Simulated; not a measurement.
# GeP2H at 12 levels of theory: results, times and hardware

GeP2H has 4 atoms, and is taken here with a charge of +1 and with spin multiplicity 3, which need not be its ground state. A run at the CCSDT(Q)/cc-pVDZ level (68 basis functions) needed 4.9 min, on 1 thread of an Intel Xeon at 2.5 GHz. Every run below took under ten minutes.

Neighbour distances: Ge–P 2.06 to 2.16 Å, P–H 1.43 Å. Single points, run with an electronic-structure code. Settings: cc-pVDZ (68 functions). Hardware for each run: 1 thread of an Intel Xeon at 2.5 GHz.

| Method | Energy (hartree) | Correlation energy (hartree) | Wall time | Notes |
| --- | --- | --- | --- | --- |
| PBE | −2759.29031 | – | 17 s | unrestricted |
| r²SCAN | −2759.84924 | – | 25 s | unrestricted; also forces |
| HF | −2757.07634 | – | 18 s | unrestricted |
| B3LYP | −2759.99198 | – | 17 s | unrestricted |
| PBE0 | −2759.39219 | – | 13 s | unrestricted; also forces |
| ωB97X-V | −2759.59165 | – | 39 s | unrestricted |
| B2PLYP | −2759.23109 | – | 11 s | 24 frozen orbitals; unrestricted |
| MP2 | −2757.34118 | −0.28817 | 33 s | 19 frozen orbitals; restricted open-shell |
| RPA@PBE | −2757.51096 | −0.49213 | 23 s | 24 frozen orbitals; unrestricted |
| CCSD | −2757.38735 | −0.31102 | 1.7 min | 19 frozen orbitals; unrestricted |
| CCSD(T) | −2757.38281 | −0.30648 | 1.8 min | 24 frozen orbitals; unrestricted; also forces |
| CCSDT(Q) | −2757.38734 | −0.31100 | 4.9 min | 24 frozen orbitals; unrestricted |

No ratio to PBE is drawn for the higher levels, because of different settings or searches for a lower state. ⟨S²⟩ of the unrestricted determinant reaches 2.38, against 2.00 for a pure spin state. CCSDT(Q) lies 4.53 millihartree below CCSD(T). The T1 diagnostic reaches 0.057, so coupled cluster is less dependable here than usual.

The CCSDT(Q) run was launched with `dft run in.yaml --threads 1 --pin off --events-out ev --progress --plain --max-ram 2393MiB`.

Times are wall-clock times, each measured once on a shared host, where other jobs can slow it. The times of the program are those of a development build of December 2026. Unless noted, its times include a search for a lower state from other starts. The results hold for the settings shown, and need not be converged.
